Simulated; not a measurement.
# Timings for ZnInSi2H5: PBE0, CCSD(T) and more

ZnInSi2H5 (SMILES [SiH2]1[SiH2][InH][Zn]1) has 9 atoms, and is taken here as neutral and with spin multiplicity 1. A run at the CCSD(T)/def2-SVP level (118 basis functions) finished in 12 s, on 2 threads of an Intel Xeon 6975P-C (Granite Rapids). Every run below took under a minute.

Neighbour distances include: Zn–In 2.64 Å, In–Si 2.74 Å, Zn–Si 2.44 Å, Si–Si 2.36 Å. Single points, computed with an electronic-structure code. Settings: core potential. Hardware for each run: 2 threads of an Intel Xeon 6975P-C (Granite Rapids).

| Method | Basis | Energy (hartree) | Correlation energy (hartree) | HOMO–LUMO gap (eV) | Dipole (D) | Wall time | Notes |
| --- | --- | --- | --- | --- | --- | --- | --- |
| PBE0 | def2-TZVPD (238 functions) | −2551.02014 | – | 2.91 | 1.98 | 8.4 s | also forces |
| MP2 | def2-TZVPP (268 functions) | −2549.13400 | −1.36717 | – | – | 7.8 s | 19 frozen orbitals |
| CCSD(T) | def2-SVP (118 functions) | −2548.01943 | −0.70355 | – | – | 12 s | 19 frozen orbitals |

No ratio to PBE0/def2-TZVPD is drawn for MP2/def2-TZVPP or CCSD(T)/def2-SVP, since the runs differ in settings.

The CCSD(T)/def2-SVP run was launched with `dft run input.yaml --threads 2 --pin off --max-ram 4350MiB --events-out events.jsonl --progress --plain --runs-dir runs`.

Each time is the wall time of a single run on a shared host, where other jobs can slow it. The times of the program are those of a development build of December 2026. Unless noted, its times include a search for a lower state from other starts. The results hold for the settings shown, and need not be converged.
